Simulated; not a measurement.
# What HF and r²SCAN cost for CH3GeTe

CH3GeTe (SMILES C=[Te]=[GeH+]) has 6 atoms, and is taken here with a charge of +1 and with spin multiplicity 1. A run at the r²SCAN-D4/def2-SVP level (87 basis functions) needed 1.9 s, on 2 threads of an Arm Neoverse V1. Every run below took under ten seconds.

Neighbour distances: Ge–Te 2.74 Å, C–Te 1.98 Å, Ge–H 1.61 Å, C–H 1.09 Å. Single points, run with an electronic-structure code. Each one ran with 2 threads of an Arm Neoverse V1.

| Method | Basis | Energy (hartree) | Wall time | Notes |
| --- | --- | --- | --- | --- |
| r²SCAN-D4 | def2-SVP (87 functions) | −2384.37235 | 1.9 s | no search from other starts; core potential |
| HF | STO-3G (53 functions) | −8637.76905 | 0.44 s |  |

No ratio is drawn from the two times, since the runs differ in settings.

The r²SCAN-D4/def2-SVP run was launched with `dft run input.yaml --threads 2 --pin off --max-ram 4350MiB --events-out events.jsonl --progress --plain --runs-dir runs`.

Each time is the wall time of a single run on a shared host, where other jobs can slow it. The program was a development build of December 2026, and later builds may differ in speed. Unless noted, its times include a search for a lower state from other starts. The results hold for the settings shown, and need not be converged.
